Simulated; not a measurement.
# Timings for BSiH5SO: HF and B3LYP

BSiH5SO (SMILES BS[SiH2]O) has 9 atoms, and is taken here as neutral and with spin multiplicity 1. A geometry optimisation at the B3LYP-D4/def2-SVPD level (134 basis functions) took 1.8 min, on 1 thread of an Arm Neoverse V2. Every run below took under five minutes.

Neighbour distances at the start include: Si–S 2.20 Å, Si–O 1.68 Å, B–S 1.79 Å, Si–H 1.49 to 1.50 Å. Geometry optimisations, run with an electronic-structure code. Settings: def2-SVPD (134 functions). Each run used 1 thread of an Arm Neoverse V2.

| Method | Energy (hartree) | Dipole (D) | Wall time |
| --- | --- | --- | --- |
| HF | −788.72358 | 1.35 | 65 s |
| B3LYP-D4 | −790.61408 | 1.35 | 1.8 min |

No cost ratio is given, because of possibly different numbers of steps.

The B3LYP-D4 run was launched with `dft run input.yaml --threads 1 --pin off --max-ram 2560MiB --backend cpu --events-out ev --progress --plain --runs-dir out`.

Each time is the wall time of a single run on a host shared with other jobs, which makes it rough. The times of the program are those of a development build of December 2026. Unless noted, its times include a search for a lower state from other starts. Results belong to these settings; their convergence is not shown here.
